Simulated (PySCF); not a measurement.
C4H4F3O2P: results and run times by method

C4H4F3O2P (SMILES CC#CP(=O)(O)C(F)(F)F) has 14 atoms, and is taken here as neutral and with spin multiplicity 1. An NMR calculation at the PBE0/pcSseg-1 level (197 basis functions) took 36 s in PySCF, on 1 thread of an Arm Neoverse V2.

Neighbour distances include: P–O 1.46 to 1.59 Å, C–P 1.76 to 1.88 Å, C–F 1.34 Å, C–C 1.20 to 1.44 Å. NMR calculations, run with PySCF 2.14.0 (with in-house routines). Settings: pcSseg-1 (197 functions); density fitting. Hardware for each run: 1 thread of an Arm Neoverse V2.

Method     Mean C shielding (ppm)  Mean H shielding (ppm)  HOMO–LUMO gap (eV)  Wall time  Notes
BHandHLYP  107.4                   29.33                   10.11               24 s
PBE0       106.6                   29.23                   7.84                36 s       also field gradients and fields on a grid

No cost ratio is given, since the runs differ in settings.

Each time is the wall time of a single run on a host shared with other jobs, which makes it rough. Results belong to these settings; their convergence is not shown here.
